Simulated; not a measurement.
# HSOF at 2 levels of theory: results, times and hardware

HSOF has 4 atoms, and is taken here as neutral and with spin multiplicity 3, which need not be its ground state. A geometry optimisation at the PBE0/def2-TZVP level (105 basis functions) needed 43 s, on 1 thread of an Arm Neoverse N1.

Neighbour distances at the start: S–F 1.79 Å, S–O 1.67 Å, O–H 0.96 Å. Geometry optimisation, run with an electronic-structure code. Settings: def2-TZVP (105 functions); unrestricted. PBE0 took 43 s on 1 thread of an Arm Neoverse N1. Result: energy −573.53730 hartree, dipole 2.98 D.

Another geometry was used too. Neighbour distances: S–F 1.66 Å, S–O 1.61 Å, O–H 0.97 Å. Single point, computed with an electronic-structure code. Settings: def2-SVP (51 functions); unrestricted; no search from other starts. r²SCAN-D4 took 3.3 s on 1 thread of an Intel Xeon at 2.5 GHz (Skylake/Cascade Lake). Result: energy −573.31880 hartree.

The PBE0/def2-TZVP run was launched with `dft run in.yaml --threads 1 --pin off --events-out ev --progress --plain --max-ram 2176MiB`.

Each time is the wall time of a single run on a shared host, where other jobs can slow it. The times of the program are those of a development build of December 2026. Unless noted, its times include a search for a lower state from other starts. The results hold for the settings shown, and need not be converged.
